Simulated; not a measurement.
The cost of calculations on C3H10

C3H10 (SMILES CCC.[H][H]) has 13 atoms, and is taken here as neutral and with spin multiplicity 1. A run at the CCSD(T)/def2-TZVPPD level (281 basis functions) took 62 s, on 4 threads of an Intel Xeon Platinum 8488C (Sapphire Rapids). Every run below took under five minutes.

Neighbour distances: C–C 1.52 Å, C–H 1.09 to 1.10 Å, H–H 0.75 Å. No bond of normal length joins H2 and C3H8, which come within 2.59 Å. Single points, run with an electronic-structure code. Each run used 4 threads of an Intel Xeon Platinum 8488C (Sapphire Rapids).

Method     Basis                        Energy (hartree)  Correlation energy (hartree)  HOMO–LUMO gap (eV)  Wall time  Notes
BLYP-D4    def2-TZVPPD (281 functions)  −120.28598        –                             –                   1.5 s
PBE-D4     def2-TZVPPD (281 functions)  −120.17620        –                             –                   1.4 s
B97M-V     def2-TZVPPD (281 functions)  −120.35944        –                             –                   4.2 s
r²SCAN-D4  def2-TZVPPD (281 functions)  −120.27590        –                             –                   2.0 s
HF         STO-3G (25 functions)        −118.00117        –                             –                   0.10 s
B3LYP-D4   def2-TZVPPD (281 functions)  −120.38436        –                             –                   1.6 s
HSE06-D4   def2-TZVPPD (281 functions)  −120.19591        –                             –                   1.7 s
PBE0-D4    def2-TZVPPD (281 functions)  −120.20494        –                             9.66                1.5 s
B2PLYP     def2-TZVPPD (281 functions)  −120.23307        –                             –                   3.6 s      3 frozen orbitals
MP2        def2-QZVPPD (519 functions)  −120.06026        −0.61087                      –                   19 s       3 frozen orbitals
CCSD(T)    def2-TZVPPD (281 functions)  −120.09124        −0.64811                      –                   62 s       3 frozen orbitals

At the same numerical settings on the same kind of machine, PBE0-D4/def2-TZVPPD took about 1.1 times as long as PBE-D4/def2-TZVPPD, B2PLYP/def2-TZVPPD about 2.5 times and CCSD(T)/def2-TZVPPD about 44 times. No ratio to PBE-D4/def2-TZVPPD is drawn for MP2/def2-QZVPPD, since the runs differ in settings.

The CCSD(T)/def2-TZVPPD run was launched with:
    dft run in.yaml --threads 4 --pin off --events-out ev --progress --plain --max-ram 9574MiB

Times are wall-clock times, each measured once on a shared host, where other jobs can slow it. The times of the program are those of a development build of December 2026. Unless noted, its times include a search for a lower state from other starts. The results hold for the settings shown, and need not be converged.
